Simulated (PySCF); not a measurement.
# What LDA and PBE0 cost for C4H12GeSi

C4H12GeSi (SMILES [SiH3][CH2][GeH]1[CH2]C[CH2]1) has 18 atoms, and is taken here as neutral and with spin multiplicity 1. An NMR calculation at the PBE0/pcSseg-1 level (193 basis functions) needed 31 s in PySCF, on 1 thread of an Arm Neoverse V1. Every run below took under a minute.

Neighbour distances include: Ge–C 1.99 to 2.01 Å, Si–C 1.90 Å, C–C 1.54 Å, Ge–H 1.53 Å. NMR calculations with field gradients, run with PySCF 2.14.0 (with in-house routines). Settings: pcSseg-1 (193 functions); density fitting.
- LDA (also fields on a grid): 42 s on 1 thread of an Arm Neoverse V2; mean C shielding 163.0 ppm, mean H shielding 28.61 ppm, HOMO–LUMO gap 6.03 eV
- PBE0: 31 s on 1 thread of an Arm Neoverse V1; mean C shielding 169.2 ppm, mean H shielding 29.28 ppm, HOMO–LUMO gap 8.14 eV

No cost ratio is given, since the runs differ in hardware and settings.

Each time is the wall time of a single run on a shared host, where other jobs can slow it. Results belong to these settings; their convergence is not shown here.
